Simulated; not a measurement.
# The cost of calculations on CH2ClGaO

CH2ClGaO has 6 atoms, and is taken here as neutral and with spin multiplicity 3, which need not be its ground state. A run at the ωB97/def2-mTZVPP level (116 basis functions) needed 22 s, on 2 threads of an Arm Neoverse V1. Every run below took under a minute.

Neighbour distances: Ga–Cl 2.27 Å, C–O 1.20 Å, C–H 1.10 Å. No bond of normal length joins GaCl and CH2O, which come within 2.56 Å. Single point with forces, computed with an electronic-structure code. Settings: def2-mTZVPP (116 functions); restricted open-shell. ωB97 took 22 s on 2 threads of an Arm Neoverse V1. Result: energy −2499.67158 hartree, dipole 2.29 D.

Another geometry was used too. Neighbour distances: Ga–Cl 2.09 Å, C–O 1.11 Å, C–H 1.01 to 1.02 Å. No bond of normal length joins GaCl and CH2O, which come within 2.36 Å. The geometry need not be a minimum. Single point with forces, run with an electronic-structure code. Settings: 6-31G* (82 functions); unrestricted. B3LYP5 took 8.0 s on 2 threads of an Arm Neoverse V1. Result: energy −2498.99764 hartree, dipole 2.32 D.

The ωB97/def2-mTZVPP run was launched with `dft run in.yaml --threads 2 --pin off --events-out ev --progress --plain --max-ram 4352MiB`.

Times are wall-clock times, each measured once on a shared host, where other jobs can slow it. The times of the program are those of a development build of December 2026. Unless noted, its times include a search for a lower state from other starts. Results belong to these settings; their convergence is not shown here.
